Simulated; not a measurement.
# Timings for C4H6BrClO: r²SCAN and PBE0

C4H6BrClO (SMILES ClC1COCC1Br) has 13 atoms, and is taken here as neutral and with spin multiplicity 3, which need not be its ground state. A run at the PBE0/def2-SVPD level (219 basis functions) needed 91 s, on 2 threads of an Arm Neoverse V2.

Neighbour distances include: C–Br 1.98 Å, C–Cl 1.82 Å, C–O 1.42 Å, C–C 1.53 Å. Single point, run with an electronic-structure code. Settings: def2-SVPD (219 functions); unrestricted. PBE0 took 91 s on 2 threads of an Arm Neoverse V2. Result: energy −3264.10345 hartree.

Another geometry was used too. Neighbour distances include: C–Br 1.96 Å, C–Cl 1.79 Å, C–O 1.40 to 1.41 Å, C–C 1.52 to 1.54 Å. Single point, run with an electronic-structure code. Settings: def2-SVP (150 functions); unrestricted; no search from other starts. r²SCAN-D4 took 12 s on 2 threads of an Arm Neoverse V2. Result: energy −3264.61957 hartree.

The PBE0/def2-SVPD run was launched with `dft run input.yaml --threads 2 --pin off --max-ram 5220MiB --events-out events.jsonl --progress --plain --runs-dir runs`.

Each time is the wall time of a single run on a shared host, where other jobs can slow it. The program was a development build of December 2026, and later builds may differ in speed. Unless noted, its times include a search for a lower state from other starts. Results belong to these settings; their convergence is not shown here.
